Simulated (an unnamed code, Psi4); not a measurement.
# CH4BeO at 14 levels of theory: results, times and hardware

CH4BeO has 7 atoms, and is taken here as neutral and with spin multiplicity 1. A run at the CCSD(T)/def2-TZVPP level (137 basis functions) took 8.5 s in the unnamed code, on 4 threads of an Arm Neoverse N1, building on an earlier run.

Neighbour distances: Be–O 1.43 Å, Be–C 1.69 Å, O–H 0.96 Å, C–H 1.10 Å. Single points, computed with the unnamed code. Each one ran with 4 threads of an Arm Neoverse N1.

| Method | Basis | Energy (hartree) | Correlation energy (hartree) | HOMO–LUMO gap (eV) | Dipole (D) | Wall time | Notes |
| --- | --- | --- | --- | --- | --- | --- | --- |
| LDA | def2-TZVP (105 functions) | −129.45254 | – | 6.41 | – | 0.45 s | no search from other starts; started from an earlier run |
| PBE-D4 | def2-TZVP (105 functions) | −130.42610 | – | 6.34 | – | 0.70 s | no search from other starts; started from an earlier run |
| B97M-V | def2-TZVP (105 functions) | −130.59583 | – | 6.77 | – | 2.9 s | no search from other starts; started from an earlier run |
| r²SCAN-D4 | def2-TZVP (105 functions) | −130.52348 | – | 7.24 | 1.28 | 1.8 s | no search from other starts; started from an earlier run; also forces |
| HF | STO-3G (19 functions) | −128.07179 | – | 18.32 | – | 0.15 s | no search from other starts |
| PBE0-D4 | def2-TZVP (105 functions) | −130.43930 | – | – | 1.28 | 0.95 s | also forces |
| r²SCAN0-D4 | def2-TZVP (105 functions) | −130.50878 | – | 8.90 | – | 1.6 s | no search from other starts; started from an earlier run |
| ωB97M-V | def2-TZVP (105 functions) | −130.53994 | – | 11.45 | – | 2.9 s | no search from other starts; started from an earlier run |
| PBE-QIDH | def2-TZVP (105 functions) | −130.42292 | – | – | – | 1.1 s | 2 frozen orbitals; no search from other starts; started from an earlier run |
| MP2 | def2-TZVP (105 functions) | −130.29966 | −0.48693 | – | – | 0.45 s | 2 frozen orbitals; no search from other starts; started from an earlier run |
| RPA@PBE | def2-TZVP (105 functions) | −130.58727 | −0.79767 | – | – | 1.2 s | 2 frozen orbitals; no search from other starts; started from an earlier run |
| CCSD(T) | def2-TZVPP (137 functions) | −130.35466 | −0.53870 | – | – | 8.5 s | 2 frozen orbitals; no search from other starts; started from an earlier run |

No ratio to PBE-D4/def2-TZVP is drawn for the higher levels, because of different settings or a start from an earlier run.

Another geometry was used too. Neighbour distances: Be–O 1.37 Å, Be–C 1.73 Å, O–H 0.94 Å, C–H 1.09 Å. Single points, computed with Psi4 1.11.

| Method | Basis | Energy (hartree) | Correlation energy (hartree) | HOMO–LUMO gap (eV) | Dipole (D) | Hardware | Notes |
| --- | --- | --- | --- | --- | --- | --- | --- |
| GAM | aug-pcseg-2 (208 functions) | −130.62702 | – | 6.30 | 1.21 | 1 thread, AMD EPYC 9R45 (Zen 5) | density fitting |
| HF | def2-SVP (57 functions) | −129.65524 | – | 14.38 | 1.38 | 1 thread, Intel Xeon Platinum 8581C (Emerald Rapids) | also forces |
| PBE0 | def2-SVP (57 functions) | −130.28052 | – | 8.86 | 1.47 | 1 thread, Intel Xeon Platinum 8581C (Emerald Rapids) |  |
| CCSD(T) | pcseg-1 (57 functions) | −130.11963 | −0.40291 | – | – | 1 thread, AMD EPYC 9R45 (Zen 5) | 2 frozen orbitals |

No ratio to GAM/aug-pcseg-2 is drawn for PBE0/def2-SVP or CCSD(T)/pcseg-1, since the runs differ in hardware or settings. A busy host probably lengthened the run of CCSD(T)/pcseg-1.

The CCSD(T)/def2-TZVPP run was launched with `dft run in.yaml --threads 4 --pin off --events-out ev --progress --plain --max-ram 3916MiB`.

Times are wall-clock times, each measured once on a shared host, where other jobs can slow it. The unnamed code was a development build of December 2026, and later builds may differ in speed. Unless noted, its times include a search for a lower state from other starts. Results belong to these settings; their convergence is not shown here.
